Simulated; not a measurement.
# C4H2FNO2 at 4 levels of theory: results, times and hardware

C4H2FNO2 (SMILES N#CC1OC(F)C1=O) has 10 atoms, and is taken here as neutral and with spin multiplicity 1. A run at the CCSD(T)/def2-SVP level (122 basis functions) took 90 s, on 2 threads of an Intel Xeon at 2.5 GHz (Skylake/Cascade Lake). Every run below took under five minutes.

Neighbour distances include: C–F 1.36 Å, C–O 1.18 to 1.44 Å, C–N 1.16 Å, C–C 1.46 to 1.57 Å. Single points, computed with an electronic-structure code. Hardware for each run: 2 threads of an Intel Xeon at 2.5 GHz (Skylake/Cascade Lake).

| Method | Basis | Energy (hartree) | Correlation energy (hartree) | HOMO–LUMO gap (eV) | Dipole (D) | Wall time | Notes |
| --- | --- | --- | --- | --- | --- | --- | --- |
| PBE0 | def2-SVPD (185 functions) | −457.78076 | – | 6.20 | 2.01 | 19 s | also forces |
| MP2 | def2-TZVPP (276 functions) | −457.86541 | −1.50292 | – | – | 42 s | 8 frozen orbitals |
| CCSD(T) | def2-SVP (122 functions) | −457.08502 | −1.27031 | – | – | 90 s | 8 frozen orbitals |

No ratio to PBE0/def2-SVPD is drawn for MP2/def2-TZVPP or CCSD(T)/def2-SVP, since the runs differ in settings.

Another geometry was used too. Neighbour distances include: C–F 1.36 Å, C–O 1.18 to 1.44 Å, C–N 1.14 Å, C–C 1.45 to 1.54 Å. Single point, computed with an electronic-structure code. Settings: def2-SVP (122 functions); no search from other starts. r²SCAN-D4 took 7.6 s on 2 threads of an Intel Xeon at 2.5 GHz (Skylake/Cascade Lake). Result: energy −458.00531 hartree, HOMO–LUMO gap 4.05 eV.

The CCSD(T)/def2-SVP run was launched with `dft run input.yaml --threads 2 --pin off --max-ram 5220MiB --events-out events.jsonl --progress --plain --runs-dir runs`.

Times are wall-clock times, each measured once on a shared host, where other jobs can slow it. The program was a development build of December 2026, and later builds may differ in speed. Unless noted, its times include a search for a lower state from other starts. Results belong to these settings; their convergence is not shown here.
